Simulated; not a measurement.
# How long does r²SCAN take for GaAlSi2H3?

GaAlSi2H3 has 7 atoms, and is taken here with a charge of +1 and with spin multiplicity 1. A run at the r²SCAN-D4/def2-SVP level (101 basis functions) finished in 1.8 s, on 1 thread of an AMD EPYC 9R45 (Zen 5). Every run below took under ten seconds.

Neighbour distances: Ga–Si 2.78 Å, Si–Si 2.24 Å, Al–H 1.54 to 1.61 Å. No bond of normal length joins AlH3 and GaSi2, which come within 2.60 Å. Single points, run with an electronic-structure code. Each one ran with 1 thread of an AMD EPYC 9R45 (Zen 5).

| Method | Basis | Energy (hartree) | Wall time | Notes |
| --- | --- | --- | --- | --- |
| r²SCAN-D4 | def2-SVP (101 functions) | −2747.04059 | 1.8 s | no search from other starts |
| HF | STO-3G (48 functions) | −2712.43139 | 2.0 s |  |

No cost ratio is given, since the runs differ in settings.

The r²SCAN-D4/def2-SVP run was launched with `dft run input.yaml --threads 1 --pin off --max-ram 2610MiB --events-out events.jsonl --progress --plain --runs-dir runs`.

Each time is the wall time of a single run on a shared host, where other jobs can slow it. The times of the program are those of a development build of December 2026. Unless noted, its times include a search for a lower state from other starts. The results hold for the settings shown, and need not be converged.
